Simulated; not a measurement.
# K8Ta7SnO24: results and run times by method

The system is a supercell of composition K8Ta7SnO24. A run at the HSE06 level (40 atoms, 1×1×1 shifted k mesh) needed 19 s, on one NVIDIA H100 GPU and 4 threads of an AMD EPYC 7R13 (Zen 3). Every run below took under five minutes.

Cell: 40 atoms, edges of 7.971 Å, angles of 90°, 12.66 Å³ per atom. Single points with forces, populations and analysis of states, run with an electronic-structure code. Settings: a 1×1×1 shifted k mesh; spin-polarised; symmetry off.

| Method | Basis | Gap (eV) | Largest force (eV/Å) | Net moment (μB) | Wall time | Hardware | Notes |
| --- | --- | --- | --- | --- | --- | --- | --- |
| r²SCAN | PAW, 500 eV | 0.11 | 0.131 | 1.00 | 62 s | 4 threads, AMD EPYC 7R13 (Zen 3) | also fields on a grid |
| HSE06 | PAW, 420 eV | 0.47 | 0.101 | 1.00 | 19 s | 1 × NVIDIA H100 + 4 threads, AMD EPYC 7R13 (Zen 3) |  |

No cost ratio is given, since the runs differ in hardware and settings. At one k point in this cell, the results of HSE06 may be off.

The HSE06 run was launched with `dft run in.yaml --threads 4 --pin off --max-ram 42750MiB --runs-dir r --events-out ev --progress --plain --backend cuda --devices 0, --max-vram 37GiB`.

Times are wall-clock times, each measured once on a host shared with other jobs, which makes it rough. Other jobs may have used the GPU too. The program was a development build of December 2026, and later builds may differ in speed. With spin, its times can include a search for a lower state. Gaps lie between the cell's highest filled and lowest empty level on the k mesh. The 1×1×1 mesh is coarse, and a denser one would cost more. Results belong to these settings; their convergence is not shown here.
